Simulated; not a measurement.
# Cs2F3: results and run times by method

Cs2F3 has 5 atoms, and is taken here as neutral and with spin multiplicity 2. A run at the CCSD(T)/def2-SVP level (90 basis functions) needed 30 s, on 4 threads of an Arm Neoverse V1, building on an earlier run.

Neighbour distances: Cs–Cs 4.10 Å, Cs–F 2.61 to 2.82 Å. Single points, run with an electronic-structure code. Settings: unrestricted; no search from other starts; core potential; started from an earlier run. Each one ran with 4 threads of an Arm Neoverse V1.

| Method | Basis | Energy (hartree) | Correlation energy (hartree) | Wall time | Notes |
| --- | --- | --- | --- | --- | --- |
| PBE-D4 | def2-TZVP (151 functions) | −339.81696 | – | 3.4 s |  |
| r²SCAN-D4 | def2-TZVP (151 functions) | −339.98089 | – | 7.5 s |  |
| BHLYP-D4 | def2-TZVP (151 functions) | −339.83997 | – | 5.5 s |  |
| HSE06-D4 | def2-TZVP (151 functions) | −339.76801 | – | 4.4 s |  |
| ωB97X-V | def2-TZVP (151 functions) | −339.94448 | – | 14 s |  |
| MP2 | def2-TZVP (151 functions) | −339.20188 | −0.97654 | 2.8 s | 3 frozen orbitals |
| RPA@PBE | def2-TZVP (151 functions) | −339.66884 | −1.50654 | 6.0 s | 3 frozen orbitals |
| CCSD(T) | def2-SVP (90 functions) | −338.52917 | −0.68632 | 30 s | 3 frozen orbitals |

No ratio to PBE-D4/def2-TZVP is drawn for the higher levels, because of different settings or a start from an earlier run.

The CCSD(T)/def2-SVP run was launched with `dft run in.yaml --threads 4 --pin off --events-out ev --progress --plain --max-ram 3916MiB`.

Each time is the wall time of a single run on a host shared with other jobs, which makes it rough. The program was a development build of December 2026, and later builds may differ in speed. Results belong to these settings; their convergence is not shown here.
